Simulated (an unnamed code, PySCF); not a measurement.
# C6H4: results and run times by method

C6H4 (SMILES C#CC(=C)C#C) has 10 atoms, and is taken here as neutral and with spin multiplicity 1. A run at the CCSD(T)/def2-SVP level (104 basis functions) took 11 s in the unnamed code, on 2 threads of an Arm Neoverse V2.

Neighbour distances: C–C 1.20 to 1.42 Å, C–H 1.05 to 1.08 Å. NMR calculations, computed with PySCF 2.14.0 (with in-house routines). Settings: pcSseg-1 (122 functions); density fitting. Each run used 1 thread of an Arm Neoverse V1.
- PBE (continuum solvent, acetone): mean C shielding 81.6 ppm, mean H shielding 26.82 ppm, HOMO–LUMO gap 3.72 eV
- PBE0 (also field gradients): mean C shielding 85.3 ppm, mean H shielding 27.20 ppm, HOMO–LUMO gap 5.58 eV

Another geometry was used too. Neighbour distances: C–C 1.22 to 1.44 Å, C–H 1.08 to 1.10 Å. Single points, computed with the unnamed code. Hardware for each run: 2 threads of an Arm Neoverse V2.
- MP2 (def2-TZVPP, 242 functions; 6 frozen orbitals): 6.6 s; energy −230.37510 hartree, correlation energy −0.91853 hartree
- CCSD(T) (def2-SVP, 104 functions; 6 frozen orbitals): 11 s; energy −230.03828 hartree, correlation energy −0.83614 hartree

No cost ratio is given, since the runs differ in settings.

The CCSD(T)/def2-SVP run was launched with `dft run input.yaml --threads 2 --pin off --max-ram 5220MiB --events-out events.jsonl --progress --plain --runs-dir runs`.

Times are wall-clock times, each measured once on a shared host, where other jobs can slow it. The times of the unnamed code are those of a development build of December 2026. Unless noted, its times include a search for a lower state from other starts. The results hold for the settings shown, and need not be converged.
